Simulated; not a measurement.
# Timings for C5H6BrCl: HF and r²SCAN

C5H6BrCl (SMILES C=C1CC(Cl)(Br)C1) has 13 atoms, and is taken here as neutral and with spin multiplicity 1. A run at the r²SCAN-D4/def2-SVP level (150 basis functions) took 1.6 s, on 4 threads of an Intel Xeon 6975P-C (Granite Rapids). Every run below took under ten seconds.

Neighbour distances: C–Br 1.96 Å, C–Cl 1.78 Å, C–C 1.31 to 1.53 Å, C–H 1.08 to 1.09 Å. Single points, run with an electronic-structure code. Each run used 4 threads of an Intel Xeon 6975P-C (Granite Rapids).
- r²SCAN-D4 (def2-SVP, 150 functions; no search from other starts): 1.6 s; energy −3227.69385 hartree
- HF (STO-3G, 58 functions): 0.22 s; energy −3189.71807 hartree

No cost ratio is given, since the runs differ in settings.

The r²SCAN-D4/def2-SVP run was launched with `dft run input.yaml --threads 4 --pin off --max-ram 7830MiB --events-out events.jsonl --progress --plain --runs-dir runs`.

Times are wall-clock times, each measured once on a shared host, where other jobs can slow it. The program was a development build of December 2026, and later builds may differ in speed. Unless noted, its times include a search for a lower state from other starts. The results hold for the settings shown, and need not be converged.
